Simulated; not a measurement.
# C3H7BFN at 8 levels of theory: results, times and hardware

C3H7BFN (SMILES C=CB(N)CF) has 13 atoms, and is taken here as neutral and with spin multiplicity 1. A run at the CCSD(T)/def2-TZVPP level (284 basis functions) needed 5.8 min, on 4 threads of an Arm Neoverse V1. Every run below took under ten minutes.

Neighbour distances include: C–F 1.39 Å, C–C 1.33 Å, B–N 1.40 Å, B–C 1.56 to 1.59 Å. Single points, run with an electronic-structure code. Each run used 4 threads of an Arm Neoverse V1.

| Method | Basis | Energy (hartree) | Correlation energy (hartree) | HOMO–LUMO gap (eV) | Dipole (D) | Wall time | Notes |
| --- | --- | --- | --- | --- | --- | --- | --- |
| PBE-D4 | def2-TZVPP (284 functions) | −297.76334 | – | 4.69 | 3.06 | 3.0 s | also forces |
| r²SCAN-D4 | def2-TZVPP (284 functions) | −297.96019 | – | 5.12 | 3.09 | 6.0 s | also forces |
| B3LYP-D4 | def2-TZVPP (284 functions) | −298.15068 | – | 6.38 | 3.12 | 6.0 s | also forces |
| PBE0-D4 | def2-TZVPP (284 functions) | −297.78753 | – | 6.83 | – | 3.2 s |  |
| ωB97X-V | def2-TZVPP (284 functions) | −298.03047 | – | 11.40 | – | 9.0 s |  |
| B2PLYP | def2-TZVPP (284 functions) | −297.89102 | – | – | – | 7.0 s | 6 frozen orbitals |
| MP2 | def2-QZVPP (552 functions) | −297.54108 | −1.12642 | – | – | 34 s | 6 frozen orbitals |
| CCSD(T) | def2-TZVPP (284 functions) | −297.53611 | −1.13485 | – | – | 5.8 min | 6 frozen orbitals |

On like hardware and at like settings, r²SCAN-D4/def2-TZVPP took about 2.0 times as long as PBE-D4/def2-TZVPP, and B3LYP-D4/def2-TZVPP about 2.0 times. No ratio to PBE-D4/def2-TZVPP is drawn for the other higher levels, since the runs differ in settings.

The CCSD(T)/def2-TZVPP run was launched with `dft run in.yaml --threads 4 --pin off --events-out ev --progress --plain --max-ram 10444MiB`.

Times are wall-clock times, each measured once on a host shared with other jobs, which makes it rough. The program was a development build of December 2026, and later builds may differ in speed. Unless noted, its times include a search for a lower state from other starts. Results belong to these settings; their convergence is not shown here.
